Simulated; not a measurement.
# Si4H6O: results and run times by method

Si4H6O (SMILES [SiH2]=[Si]=[SiH]O[SiH3]) has 11 atoms, and is taken here as neutral and with spin multiplicity 1. A run at the r²SCAN-D4/def2-SVP level (116 basis functions) finished in 1.2 s, on 2 threads of an Intel Xeon 6975P-C (Granite Rapids).

Neighbour distances: Si–Si 2.22 Å, Si–O 1.60 to 1.64 Å, Si–H 1.46 to 1.48 Å. Single points, run with an electronic-structure code. Hardware for each run: 2 threads of an Intel Xeon 6975P-C (Granite Rapids).
- r²SCAN-D4 (def2-SVP, 116 functions; no search from other starts): 1.2 s; energy −1236.19842 hartree, HOMO–LUMO gap 1.97 eV
- HF (STO-3G, 47 functions): 0.16 s; energy −1219.58281 hartree

No ratio is drawn from the two times, since the runs differ in settings.

The r²SCAN-D4/def2-SVP run was launched with `dft run input.yaml --threads 2 --pin off --max-ram 4350MiB --events-out events.jsonl --progress --plain --runs-dir runs`.

Each time is the wall time of a single run on a host shared with other jobs, which makes it rough. The program was a development build of December 2026, and later builds may differ in speed. Unless noted, its times include a search for a lower state from other starts. The results hold for the settings shown, and need not be converged.
